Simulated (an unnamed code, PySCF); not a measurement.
# C2CuN2: results and run times by method

C2CuN2 has 5 atoms, and is taken here with a charge of −1 and with spin multiplicity 1. A run at the CCSD(T)/def2-TZVPPD level (215 basis functions) took 78 s in the unnamed code, on 4 threads of an Arm Neoverse V2, building on an earlier run.

Neighbour distances: Cu–C 1.86 Å, C–N 1.17 Å. Single points, run with the unnamed code. Settings: no search from other starts; started from an earlier run. Each one ran with 4 threads of an Arm Neoverse V2.

| Method | Basis | Energy (hartree) | Correlation energy (hartree) | HOMO–LUMO gap (eV) | Wall time | Notes |
| --- | --- | --- | --- | --- | --- | --- |
| PBE-D4 | def2-TZVPD (196 functions) | −1825.97561 | – | 4.34 | 1.5 s |  |
| B97M-V | def2-TZVPD (196 functions) | −1826.07108 | – | 4.51 | 6.0 s |  |
| r²SCAN-D4 | def2-TZVPD (196 functions) | −1826.31294 | – | 4.63 | 3.1 s |  |
| HF | def2-TZVPD (196 functions) | −1823.72671 | – | 12.14 | 1.2 s |  |
| B3LYP-D4 | def2-TZVPD (196 functions) | −1826.48601 | – | 6.08 | 2.4 s |  |
| BHLYP-D4 | def2-TZVPD (196 functions) | −1826.25036 | – | 8.54 | 2.5 s |  |
| PBE0-D4 | def2-TZVPD (196 functions) | −1825.95685 | – | 6.48 | 2.2 s |  |
| B2PLYP | def2-TZVPD (196 functions) | −1825.99923 | – | – | 3.7 s | 13 frozen orbitals |
| MP2 | def2-TZVPD (196 functions) | −1824.88121 | −1.15448 | – | 1.9 s | 13 frozen orbitals |
| RPA@PBE | def2-TZVPD (196 functions) | −1825.23352 | −1.59216 | – | 3.4 s | 13 frozen orbitals |
| CCSD(T) | def2-TZVPPD (215 functions) | −1824.93686 | −1.20967 | – | 78 s | 13 frozen orbitals |

No ratio to PBE-D4/def2-TZVPD is drawn for the higher levels, because of different settings or a start from an earlier run.

Another geometry was used too. Neighbour distances: Cu–C 1.87 Å, C–N 1.16 Å. Single points, computed with PySCF 2.14.0. Each one ran with 1 thread of an Arm Neoverse V1.

| Method | Basis | Energy (hartree) | Correlation energy (hartree) | HOMO–LUMO gap (eV) | Notes |
| --- | --- | --- | --- | --- | --- |
| CAM-B3LYP | aug-cc-pVDZ (151 functions) | −1826.43774 | – | 7.59 | also forces |
| MP2 | aug-cc-pVDZ (151 functions) | −1825.08477 | −1.35777 | – | 9 frozen orbitals; also forces |
| CCSD(T) | pcseg-1 (87 functions) | −1824.36805 | −0.97621 | – | 9 frozen orbitals |

The CCSD(T)/def2-TZVPPD run was launched with `dft run in.yaml --threads 4 --pin off --events-out ev --progress --plain --max-ram 3916MiB`.

Each time is the wall time of a single run on a shared host, where other jobs can slow it. The unnamed code was a development build of December 2026, and later builds may differ in speed. The results hold for the settings shown, and need not be converged.
